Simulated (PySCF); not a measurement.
# What PBE and PBE0 cost for C7H5O2

C7H5O2 (SMILES O=C([O-])C1=CC2C=CC12) has 14 atoms, and is taken here with a charge of −1 and with spin multiplicity 1. An NMR calculation at the PBE0/pcSseg-1 level (178 basis functions) took 30 s in PySCF, on 1 thread of an Intel Xeon Platinum 8488C (Sapphire Rapids).

Neighbour distances: C–O 1.24 Å, C–C 1.33 to 1.55 Å, C–H 1.07 to 1.09 Å. NMR calculations with field gradients and a triplet excitation, computed with PySCF 2.14.0 (with in-house routines). Settings: pcSseg-1 (178 functions); density fitting.

| Method | Mean C shielding (ppm) | Mean H shielding (ppm) | HOMO–LUMO gap (eV) | Wall time | Hardware | Notes |
| --- | --- | --- | --- | --- | --- | --- |
| PBE | 55.9 | 25.90 | 3.27 | 34 s | 1 thread, Arm Neoverse N1 | continuum solvent, methanol |
| PBE0 | 59.7 | 26.38 | 4.55 | 30 s | 1 thread, Intel Xeon Platinum 8488C (Sapphire Rapids) |  |

No cost ratio is given, since the runs differ in hardware and settings.

Each time is the wall time of a single run on a shared host, where other jobs can slow it. Results belong to these settings; their convergence is not shown here.
